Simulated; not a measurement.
# The cost of calculations on C4H5ClF2O

C4H5ClF2O (SMILES CC(=O)C(F)C(F)Cl) has 13 atoms, and is taken here as neutral and with spin multiplicity 1. A run at the CCSD(T)/def2-SVP level (141 basis functions) took 32 s, on 4 threads of an Arm Neoverse V2. Every run below took under a minute.

Neighbour distances include: C–Cl 1.79 Å, C–F 1.36 to 1.37 Å, C–O 1.21 Å, C–C 1.50 to 1.54 Å. Single points, run with an electronic-structure code. Hardware for each run: 4 threads of an Arm Neoverse V2.

| Method | Basis | Energy (hartree) | Correlation energy (hartree) | Wall time | Notes |
| --- | --- | --- | --- | --- | --- |
| MP2 | def2-TZVPP (329 functions) | −889.36964 | −1.56811 | 8.1 s | 12 frozen orbitals |
| CCSD(T) | def2-SVP (141 functions) | −888.43465 | −1.30782 | 32 s | 12 frozen orbitals |

No cost ratio is given, since the runs differ in settings.

Another geometry was used too. Neighbour distances include: C–Cl 1.78 Å, C–F 1.35 to 1.37 Å, C–O 1.20 Å, C–C 1.49 to 1.55 Å. Single point, run with an electronic-structure code. Settings: def2-SVP (141 functions); no search from other starts. r²SCAN-D4 took 1.8 s on 4 threads of an Arm Neoverse V2. Result: energy −889.81678 hartree.

The CCSD(T)/def2-SVP run was launched with `dft run input.yaml --threads 4 --pin off --max-ram 7830MiB --events-out events.jsonl --progress --plain --runs-dir runs`.

Times are wall-clock times, each measured once on a host shared with other jobs, which makes it rough. The times of the program are those of a development build of December 2026. Unless noted, its times include a search for a lower state from other starts. The results hold for the settings shown, and need not be converged.
